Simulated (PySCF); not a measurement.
# BGeH4O2Cl at 5 levels of theory: results, times and hardware

BGeH4O2Cl (SMILES O[B](O)[GeH2][Cl]) has 9 atoms, and is taken here as neutral and with spin multiplicity 1. An NMR calculation at the B3LYP/pcSseg-2 level (270 basis functions) took 32 s in PySCF, on 1 thread of an Arm Neoverse V1. Every run below took under five minutes.

Neighbour distances include: Ge–Cl 2.18 Å, B–Ge 2.08 Å, B–O 1.35 to 1.36 Å, Ge–H 1.54 Å. NMR calculations, run with PySCF 2.14.0 (with in-house routines). Settings: pcSseg-2 (270 functions); density fitting.
- KT2: 41 s on 1 thread of an Arm Neoverse V1; mean H shielding 26.82 ppm, HOMO–LUMO gap 5.04 eV
- PBE: 40 s on 1 thread of an Arm Neoverse V1; mean H shielding 26.74 ppm, HOMO–LUMO gap 5.00 eV
- B3LYP: 32 s on 1 thread of an Arm Neoverse V1; mean H shielding 27.08 ppm, HOMO–LUMO gap 6.72 eV
- PBE0: 65 s on 1 thread of an Arm Neoverse N1; mean H shielding 26.91 ppm, HOMO–LUMO gap 7.18 eV
- mPW1PW91: 53 s on 1 thread of an Arm Neoverse V1; mean H shielding 26.97 ppm, HOMO–LUMO gap 7.20 eV

On like hardware and at like settings, B3LYP took about 0.80 times as long as PBE. A ratio under one can come from fewer iterations or a quieter host. No ratio to PBE is drawn for PBE0 or mPW1PW91, because of different hardware or possibly different loads on the hosts.

Times are wall-clock times, each measured once on a host shared with other jobs, which makes it rough. Results belong to these settings; their convergence is not shown here.
